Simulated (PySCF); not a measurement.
# Timings for C4H7FNO2: r²SCAN, ωB97X and more

C4H7FNO2 (SMILES CC([O-])(F)CC(N)=O) has 15 atoms, and is taken here with a charge of −1 and with spin multiplicity 1. A run at the ωB97X-D3(BJ)/ma-def2-SVP level (179 basis functions) took 7.2 s in PySCF, on 1 thread of an AMD EPYC 9R14 (Zen 4). Every run below took under a minute.

Neighbour distances include: C–F 1.51 Å, C–O 1.23 to 1.29 Å, C–N 1.35 Å, C–C 1.52 to 1.56 Å. Single points, run with PySCF 2.14.0 (with in-house routines). Settings: density fitting. Each run used 1 thread of an AMD EPYC 9R14 (Zen 4).
- r²SCAN-D3(BJ) (pcseg-1, 147 functions): 17 s; energy −461.43603 hartree, HOMO–LUMO gap 4.54 eV
- LC-ωPBE (6-31+G*, 158 functions; continuum solvent, toluene): 6.7 s; energy −461.55473 hartree, HOMO–LUMO gap 10.29 eV
- ωB97X-D3(BJ) (ma-def2-SVP, 179 functions; continuum solvent, dichloromethane): 7.2 s; energy −461.66414 hartree, HOMO–LUMO gap 10.46 eV

No ratio to r²SCAN-D3(BJ)/pcseg-1 is drawn for LC-ωPBE/6-31+G* or ωB97X-D3(BJ)/ma-def2-SVP, since the runs differ in settings.

Each time is the wall time of a single run on a shared host, where other jobs can slow it. Results belong to these settings; their convergence is not shown here.
